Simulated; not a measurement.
# SnSi2NH6Cl: results and run times by method

SnSi2NH6Cl (SMILES [SiH3][SiH2][NH][Sn][Cl]) has 11 atoms, and is taken here as neutral and with spin multiplicity 1. A run at the CCSD(T)/def2-SVP level (124 basis functions) took 21 s, on 2 threads of a virtual AMD Turin (Zen 5). Every run below took under a minute.

Neighbour distances include: Sn–Cl 2.42 Å, Sn–N 2.04 Å, Si–Si 2.36 Å, Si–N 1.76 Å. Single points, computed with an electronic-structure code. Settings: core potential. Each one ran with 2 threads of a virtual AMD Turin (Zen 5).
- MP2 (def2-TZVPP, 291 functions; 20 frozen orbitals): 14 s; energy −1309.77504 hartree, correlation energy −0.96303 hartree
- CCSD(T) (def2-SVP, 124 functions; 20 frozen orbitals): 21 s; energy −1309.05350 hartree, correlation energy −0.68239 hartree

No cost ratio is given, since the runs differ in settings.

Another geometry was used too. Neighbour distances include: Sn–Cl 2.36 Å, Sn–N 2.09 Å, Si–Si 2.30 Å, Si–N 1.75 Å. Single point, computed with an electronic-structure code. Settings: def2-SVP (124 functions); no search from other starts; core potential. r²SCAN-D4 took 2.5 s on 2 threads of a virtual AMD Turin (Zen 5). Result: energy −1311.52186 hartree, HOMO–LUMO gap 3.47 eV.

The CCSD(T)/def2-SVP run was launched with `dft run input.yaml --threads 2 --pin off --max-ram 5220MiB --events-out events.jsonl --progress --plain --runs-dir runs`.

Times are wall-clock times, each measured once on a host shared with other jobs, which makes it rough. The program was a development build of December 2026, and later builds may differ in speed. Unless noted, its times include a search for a lower state from other starts. The results hold for the settings shown, and need not be converged.
